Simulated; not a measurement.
# The cost of calculations on CH6OSiZn

CH6OSiZn has 10 atoms, and is taken here as neutral and with spin multiplicity 1. A run at the CCSD(T)/def2-TZVPP level (252 basis functions) finished in 2.7 min, on 4 threads of an Arm Neoverse V1. Every run below took under five minutes.

Neighbour distances include: Si–O 1.65 Å, Si–C 1.86 Å, Si–H 1.48 to 1.49 Å, O–H 0.96 Å. No bond of normal length joins CH6OSi and Zn, which come within 3.35 Å. Single points, computed with an electronic-structure code. Each one ran with 4 threads of an Arm Neoverse V1.

| Method | Basis | Energy (hartree) | Correlation energy (hartree) | HOMO–LUMO gap (eV) | Dipole (D) | Wall time | Notes |
| --- | --- | --- | --- | --- | --- | --- | --- |
| PBE-D4 | def2-TZVPP (252 functions) | −2185.38470 | – | 4.50 | 1.83 | 2.5 s | also forces |
| r²SCAN-D4 | def2-TZVPP (252 functions) | −2185.83063 | – | 4.99 | 1.92 | 4.7 s | also forces |
| B3LYP-D4 | def2-TZVPP (252 functions) | −2186.03855 | – | 5.63 | 1.89 | 5.5 s | also forces |
| PBE0-D4 | def2-TZVPP (252 functions) | −2185.43879 | – | 5.86 | – | 3.4 s |  |
| ωB97X-V | def2-TZVPP (252 functions) | −2185.68179 | – | 9.59 | – | 9.0 s |  |
| B2PLYP | def2-TZVPP (252 functions) | −2185.45183 | – | – | – | 6.0 s | 16 frozen orbitals |
| MP2 | def2-QZVPP (464 functions) | −2184.25689 | −1.12187 | – | – | 23 s | 16 frozen orbitals |
| CCSD(T) | def2-TZVPP (252 functions) | −2184.15213 | −1.07226 | – | – | 2.7 min | 16 frozen orbitals |

At the same numerical settings on the same kind of machine, r²SCAN-D4/def2-TZVPP took about 1.9 times as long as PBE-D4/def2-TZVPP, and B3LYP-D4/def2-TZVPP about 2.2 times. No ratio to PBE-D4/def2-TZVPP is drawn for the other higher levels, since the runs differ in settings.

The CCSD(T)/def2-TZVPP run was launched with `dft run in.yaml --threads 4 --pin off --events-out ev --progress --plain --max-ram 10444MiB`.

Each time is the wall time of a single run on a shared host, where other jobs can slow it. The times of the program are those of a development build of December 2026. Unless noted, its times include a search for a lower state from other starts. Results belong to these settings; their convergence is not shown here.
